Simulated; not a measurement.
# CH5O at 12 levels of theory: results, times and hardware

CH5O has 7 atoms, and is taken here as neutral and with spin multiplicity 2. A run at the CCSD(T)/def2-TZVPP level (132 basis functions) finished in 32 s, on 2 threads of an AMD EPYC 7R43 (Zen 3).

Neighbour distances: C–O 1.41 Å, O–H 0.96 Å, C–H 1.09 to 1.10 Å. No bond of normal length joins CH4O and H, which come within 2.93 Å. Single points, run with an electronic-structure code. Settings: unrestricted. Hardware for each run: 2 threads of an AMD EPYC 7R43 (Zen 3).

| Method | Basis | Energy (hartree) | Correlation energy (hartree) | Wall time | Notes |
| --- | --- | --- | --- | --- | --- |
| LDA | def2-TZVPP (132 functions) | −115.31511 | – | 1.2 s |  |
| PBE-D4 | def2-TZVPP (132 functions) | −116.13390 | – | 2.6 s |  |
| B97M-V | def2-TZVPP (132 functions) | −116.24612 | – | 5.5 s |  |
| r²SCAN-D4 | def2-TZVPP (132 functions) | −116.20691 | – | 2.9 s |  |
| HF | STO-3G (15 functions) | −114.01329 | – | 0.20 s |  |
| B3LYP-D4 | def2-TZVPP (132 functions) | −116.28386 | – | 2.6 s |  |
| PBE0-D4 | def2-TZVPP (132 functions) | −116.14276 | – | 2.6 s |  |
| ωB97M-V | def2-TZVPP (132 functions) | −116.21178 | – | 6.5 s |  |
| PBE-QIDH | def2-TZVPP (132 functions) | −116.12683 | – | 3.3 s | 2 frozen orbitals |
| MP2 | def2-QZVPP (264 functions) | −116.05961 | −0.45896 | 9.0 s | 2 frozen orbitals |
| RPA@PBE | def2-TZVPP (132 functions) | −116.28491 | −0.71115 | 3.5 s | 2 frozen orbitals |
| CCSD(T) | def2-TZVPP (132 functions) | −116.05547 | −0.46087 | 32 s | 2 frozen orbitals |

No ratio to PBE-D4/def2-TZVPP is drawn for the higher levels, because of different settings or searches for a lower state.

The CCSD(T)/def2-TZVPP run was launched with `dft run in.yaml --threads 2 --pin off --events-out ev --progress --plain --max-ram 4352MiB`.

Each time is the wall time of a single run on a host shared with other jobs, which makes it rough. The program was a development build of December 2026, and later builds may differ in speed. Unless noted, its times include a search for a lower state from other starts. The results hold for the settings shown, and need not be converged.
